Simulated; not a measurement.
# How long does r²SCAN take for ZnP4N2H16O16?

The system is a periodic cell of composition ZnP4N2H16O16. A run at the r²SCAN level (39 atoms, 4×4×4 k mesh) finished in 10 min, on 1 thread of an Intel Xeon at 2.5 GHz (Skylake/Cascade Lake).

Cell: 39 atoms, space group P-1, edges of 7.148, 7.419 and 7.839 Å, angles of 80.7°, 71.1° and 89.8°, 9.94 Å³ per atom. Single points with forces, stress, populations and field gradients, computed with an electronic-structure code. Settings: a 4×4×4 k mesh; no spin polarisation. Hardware for each run: 1 thread of an Intel Xeon at 2.5 GHz (Skylake/Cascade Lake).

| Method | Basis | Gap (eV) | Pressure (GPa) | Largest force (eV/Å) | Wall time | Notes |
| --- | --- | --- | --- | --- | --- | --- |
| PBE | PAW, 420 eV | 4.98 | 0.4 | 0.131 | 5.5 min | also fields on a grid |
| r²SCAN | PAW, 500 eV | 5.56 | −4.1 | 0.628 | 10 min |  |

No ratio is drawn from the two times, since the runs differ in settings.

The r²SCAN run was launched with `dft run input.yaml --threads 1 --pin off --max-ram 3072MiB --backend cpu --events-out ev --progress --plain --runs-dir out`.

Each time is the wall time of a single run on a host shared with other jobs, which makes it rough. The times of the program are those of a development build of December 2026. Gaps are read on the k mesh, which can miss the band edges. The results hold for the settings shown, and need not be converged.
